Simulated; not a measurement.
# How long does CCSD(T) take for GaBNH3?

GaBNH3 (SMILES [BH]1[NH][GaH]1) has 6 atoms, and is taken here as neutral and with spin multiplicity 1. A run at the CCSD(T)/def2-TZVPP level (152 basis functions) needed 22 s, on 2 threads of an Arm Neoverse V1.

Neighbour distances include: Ga–N 1.95 Å, Ga–B 2.01 Å, B–N 1.37 Å, Ga–H 1.56 Å. Single points, run with an electronic-structure code. Each run used 2 threads of an Arm Neoverse V1.

| Method | Basis | Energy (hartree) | Correlation energy (hartree) | HOMO–LUMO gap (eV) | Dipole (D) | Wall time | Notes |
| --- | --- | --- | --- | --- | --- | --- | --- |
| BLYP-D4 | def2-TZVPP (152 functions) | −2006.32781 | – | 3.35 | – | 1.6 s |  |
| revPBE-D4 | def2-TZVPP (152 functions) | −2006.12551 | – | 3.41 | – | 1.4 s |  |
| B97M-V | def2-TZVPP (152 functions) | −2005.90929 | – | 3.69 | – | 7.5 s |  |
| r²SCAN-D4 | def2-TZVPP (152 functions) | −2006.21786 | – | 3.80 | 0.78 | 3.8 s | also forces |
| HSE06-D4 | def2-TZVPP (152 functions) | −2005.91751 | – | 4.40 | – | 2.2 s |  |
| PBE0-D4 | def2-TZVPP (152 functions) | −2005.92288 | – | 5.16 | – | 2.0 s |  |
| r²SCANh-D4 | def2-TZVPP (152 functions) | −2006.20200 | – | 4.45 | – | 3.6 s |  |
| B2PLYP | def2-TZVPP (152 functions) | −2005.84112 | – | – | – | 3.5 s | 11 frozen orbitals |
| MP2 | def2-QZVPP (293 functions) | −2004.98396 | −0.80419 | – | – | 11 s | 11 frozen orbitals |
| RPA@PBE | def2-TZVPP (152 functions) | −2004.94667 | −0.85990 | – | – | 4.1 s | 11 frozen orbitals |
| CCSD(T) | def2-TZVPP (152 functions) | −2004.70897 | −0.57325 | – | – | 22 s | 11 frozen orbitals |

On like hardware and at like settings, B2PLYP/def2-TZVPP took about 2.2 times as long as BLYP-D4/def2-TZVPP, RPA@PBE/def2-TZVPP about 2.6 times and CCSD(T)/def2-TZVPP about 14 times. No ratio to BLYP-D4/def2-TZVPP is drawn for r²SCAN-D4/def2-TZVPP or MP2/def2-QZVPP, since the runs differ in settings.

The CCSD(T)/def2-TZVPP run was launched with `dft run in.yaml --threads 2 --pin off --events-out ev --progress --plain --max-ram 4352MiB`.

Each time is the wall time of a single run on a host shared with other jobs, which makes it rough. The times of the program are those of a development build of December 2026. Unless noted, its times include a search for a lower state from other starts. The results hold for the settings shown, and need not be converged.
